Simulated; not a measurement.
CHClFN at 8 levels of theory: results, times and hardware

CHClFN has 5 atoms, and is taken here with a charge of +1 and with spin multiplicity 2. A run at the CCSD(T)/def2-TZVPP level (149 basis functions) finished in 1.8 min, on 2 threads of an Arm Neoverse V2. Every run below took under five minutes.

Neighbour distances: C–Cl 1.73 Å, C–F 1.31 Å, C–N 1.24 Å, N–H 1.01 Å. Single points, run with an electronic-structure code. Settings: unrestricted. Each one ran with 2 threads of an Arm Neoverse V2.

Method     Basis                       Energy (hartree)  Correlation energy (hartree)  Wall time  Notes
PBE-D4     def2-TZVPP (149 functions)  −652.79006        –                             6.0 s
r²SCAN-D4  def2-TZVPP (149 functions)  −653.04656        –                             15 s
B3LYP-D4   def2-TZVPP (149 functions)  −653.17857        –                             8.5 s
PBE0-D4    def2-TZVPP (149 functions)  −652.81012        –                             8.5 s
ωB97M-V    def2-TZVPP (149 functions)  −653.07980        –                             24 s
B2PLYP     def2-TZVPP (149 functions)  −652.90014        –                             12 s       8 frozen orbitals
MP2        def2-QZVPP (271 functions)  −652.34680        −0.79924                      80 s       8 frozen orbitals
CCSD(T)    def2-TZVPP (149 functions)  −652.32862        −0.80221                      1.8 min    8 frozen orbitals

No ratio to PBE-D4/def2-TZVPP is drawn for the higher levels, because of different settings or searches for a lower state.

The CCSD(T)/def2-TZVPP run was launched with:
    dft run in.yaml --threads 2 --pin off --events-out ev --progress --plain --max-ram 4352MiB

Times are wall-clock times, each measured once on a host shared with other jobs, which makes it rough. The program was a development build of December 2026, and later builds may differ in speed. Unless noted, its times include a search for a lower state from other starts. The results hold for the settings shown, and need not be converged.
